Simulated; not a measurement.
# GaBGeH2Cl: results and run times by method

GaBGeH2Cl (SMILES [BH]1[Cl]->[Ga][GeH]1) has 6 atoms, and is taken here as neutral and with spin multiplicity 2. A run at the r²SCAN-D4/def2-SVP level (106 basis functions) needed 6.3 s, on 2 threads of an Intel Xeon Platinum 8488C (Sapphire Rapids). Every run below took under a minute.

Neighbour distances include: Ga–Ge 2.73 Å, Ga–Cl 2.47 Å, B–Ge 2.01 Å, B–Cl 1.81 Å. Single points, run with an electronic-structure code. Settings: unrestricted. Each one ran with 2 threads of an Intel Xeon Platinum 8488C (Sapphire Rapids).
- r²SCAN-D4 (def2-SVP, 106 functions; no search from other starts): 6.3 s; energy −4487.36795 hartree
- HF (STO-3G, 52 functions): 16 s; energy −4432.83862 hartree

No cost ratio is given, since the runs differ in settings. ⟨S²⟩ of the unrestricted determinant reaches 1.69, against 0.75 for a pure spin state.

The r²SCAN-D4/def2-SVP run was launched with `dft run input.yaml --threads 2 --pin off --max-ram 4350MiB --events-out events.jsonl --progress --plain --runs-dir runs`.

Times are wall-clock times, each measured once on a host shared with other jobs, which makes it rough. The times of the program are those of a development build of December 2026. Unless noted, its times include a search for a lower state from other starts. Results belong to these settings; their convergence is not shown here.
